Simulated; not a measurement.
# How long does HSE06 take for CuHgSI?

The system is a crystal of composition CuHgSI. A run at the HSE06 level (16 atoms, 4×2×4 k mesh) took 19 min, on 6 threads of an Intel Xeon Platinum 8259CL (Cascade Lake).

Cell: 16 atoms, space group Pna2_1, edges of 7.137, 8.475 and 7.018 Å, angles of 90°, 26.53 Å³ per atom. Single points with forces, stress, bands on a path, DOS, Bader charges, populations and fields on a grid, computed with an electronic-structure code. Settings: no spin polarisation. Hardware for each run: 6 threads of an Intel Xeon Platinum 8259CL (Cascade Lake).
- r²SCAN (plane waves to 500 eV with PAW (an earlier set); 4×4×4 mesh): 3.7 min; gap 0.90 eV, pressure 0.0 GPa, largest force 0.012 eV/Å
- HSE06 (plane waves to 420 eV with PAW (an earlier set); 4×2×4 mesh): 19 min; gap 1.74 eV, pressure 0.7 GPa, largest force 0.476 eV/Å

No cost ratio is given, since the runs differ in settings.

Starting cell: 16 atoms, space group Pna2_1, edges of 7.175, 8.336 and 6.986 Å, angles of 90°, 26.11 Å³ per atom. Relaxation of cell and atoms, run with an electronic-structure code. Settings: plane waves to 500 eV with PAW (an earlier set); a 4×4×4 k mesh; no spin polarisation. r²SCAN took 5.5 min on 6 threads of an Intel Xeon Platinum 8259CL (Cascade Lake). Result: relaxed volume 26.53 Å³/atom, gap 0.90 eV.

The HSE06 run was launched with `dft run input.yaml --threads 6 --pin off --max-ram 14336MiB --backend cpu --events-out ev --progress --plain --runs-dir out`.

Each time is the wall time of a single run on a host shared with other jobs, which makes it rough. The program was a development build of December 2026, and later builds may differ in speed. Gaps are read on the k mesh, which can miss the band edges. The results hold for the settings shown, and need not be converged.
